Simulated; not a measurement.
# CH6FGaN: results and run times by method

CH6FGaN (SMILES [NH3+][CH2][GaH][F]) has 10 atoms, and is taken here with a charge of +1 and with spin multiplicity 1. A run at the r²SCAN-D4/def2-SVP level (104 basis functions) took 1.2 s, on 2 threads of an Intel Xeon 6975P-C (Granite Rapids).

Neighbour distances include: Ga–F 1.77 Å, Ga–C 2.13 Å, C–N 1.49 Å, Ga–H 1.53 Å. Single points, computed with an electronic-structure code. Each one ran with 2 threads of an Intel Xeon 6975P-C (Granite Rapids).
- r²SCAN-D4 (def2-SVP, 104 functions; no search from other starts): 1.2 s; energy −2120.44404 hartree, HOMO–LUMO gap 6.12 eV
- HF (STO-3G, 39 functions): 0.18 s; energy −2093.38312 hartree

No cost ratio is given, since the runs differ in settings.

The r²SCAN-D4/def2-SVP run was launched with `dft run input.yaml --threads 2 --pin off --max-ram 4350MiB --events-out events.jsonl --progress --plain --runs-dir runs`.

Times are wall-clock times, each measured once on a shared host, where other jobs can slow it. The program was a development build of December 2026, and later builds may differ in speed. Unless noted, its times include a search for a lower state from other starts. The results hold for the settings shown, and need not be converged.
